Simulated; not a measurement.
C5H5BrCl2: results and run times by method

C5H5BrCl2 (SMILES C=CC=C(Br)C(Cl)Cl) has 13 atoms, and is taken here as neutral and with spin multiplicity 1. A run at the CCSD(T)/def2-SVP level (163 basis functions) finished in 69 s, on 4 threads of an Arm Neoverse V1.

Neighbour distances: C–Br 1.89 Å, C–Cl 1.80 Å, C–C 1.35 to 1.49 Å, C–H 1.09 to 1.10 Å. Single points, computed with an electronic-structure code. Each run used 4 threads of an Arm Neoverse V1.

Method   Basis                       Energy (hartree)  Correlation energy (hartree)  Wall time  Notes
MP2      def2-TZVPP (357 functions)  −3685.16989       −1.46726                      16 s       24 frozen orbitals
CCSD(T)  def2-SVP (163 functions)    −3684.12715       −1.27201                      69 s       24 frozen orbitals

No cost ratio is given, since the runs differ in settings.

Another geometry was used too. Neighbour distances: C–Br 1.90 Å, C–Cl 1.79 Å, C–C 1.33 to 1.48 Å, C–H 1.08 to 1.09 Å. Single point, computed with an electronic-structure code. Settings: def2-SVP (163 functions); no search from other starts. r²SCAN-D4 took 2.7 s on 4 threads of an Arm Neoverse V1. Result: energy −3687.12675 hartree.

The CCSD(T)/def2-SVP run was launched with:
    dft run input.yaml --threads 4 --pin off --max-ram 7830MiB --events-out events.jsonl --progress --plain --runs-dir runs

Each time is the wall time of a single run on a host shared with other jobs, which makes it rough. The times of the program are those of a development build of December 2026. Unless noted, its times include a search for a lower state from other starts. The results hold for the settings shown, and need not be converged.
